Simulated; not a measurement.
# What PBE and r²SCAN cost for TiRu5

The system is a crystal of composition TiRu5. A relaxation of cell and atoms at the r²SCAN level (6 atoms, 12×12×8 k mesh) took 5.8 min, on 1 thread of an Intel Xeon Platinum 8259CL (Cascade Lake). Every run below took under ten minutes.

Starting cell: 6 atoms, space group P6/mmm, edges of 4.293, 4.293 and 5.386 Å, angles of 90°, 90° and 120°, 14.33 Å³ per atom. Relaxation of cell and atoms, run with an electronic-structure code. Settings: plane waves to 500 eV with PAW; a 12×12×8 k mesh; no spin polarisation. r²SCAN took 5.8 min on 1 thread of an Intel Xeon Platinum 8259CL (Cascade Lake). Result: relaxed volume 14.10 Å³/atom, no gap.

Starting cell: 6 atoms, space group P6/mmm, edges of 4.319, 4.319 and 5.417 Å, angles of 90°, 90° and 120°, 14.59 Å³ per atom. Relaxation of cell and atoms, computed with an electronic-structure code. Settings: plane waves to 420 eV with PAW; a 12×12×6 k mesh; no spin polarisation. PBE took 1.9 min on 1 thread of an Arm Neoverse V2. Result: relaxed volume 14.38 Å³/atom, no gap.

The r²SCAN run was launched with `dft run input.yaml --threads 1 --pin off --max-ram 2560MiB --backend cpu --events-out ev --progress --plain --runs-dir out`.

Times are wall-clock times, each measured once on a shared host, where other jobs can slow it. The program was a development build of December 2026, and later builds may differ in speed. Results belong to these settings; their convergence is not shown here.
